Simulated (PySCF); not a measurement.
# Timings for C2H10Ge2OSi: KT3 and PBE0

C2H10Ge2OSi (SMILES C=[CH][GeH2][GeH2][O][SiH3]) has 16 atoms, and is taken here as neutral and with spin multiplicity 1. An NMR calculation at the PBE0/pcSseg-1 level (207 basis functions) took 57 s in PySCF, on 1 thread of an Intel Xeon Platinum 8375C (Ice Lake). Every run below took under a minute.

Neighbour distances include: Ge–Ge 2.43 Å, Ge–O 1.79 Å, Ge–C 1.94 Å, Si–O 1.66 Å. NMR calculations, computed with PySCF 2.14.0 (with in-house routines). Settings: pcSseg-1 (207 functions); density fitting. Each run used 1 thread of an Intel Xeon Platinum 8375C (Ice Lake).

| Method | Mean C shielding (ppm) | Mean H shielding (ppm) | HOMO–LUMO gap (eV) | Wall time | Notes |
| --- | --- | --- | --- | --- | --- |
| KT3 | 52.1 | 26.02 | 5.25 | 54 s |  |
| PBE0 | 41.7 | 25.83 | 7.27 | 57 s | also field gradients and fields on a grid |

No ratio is drawn from the two times, since the runs differ in settings.

Times are wall-clock times, each measured once on a shared host, where other jobs can slow it. Results belong to these settings; their convergence is not shown here.
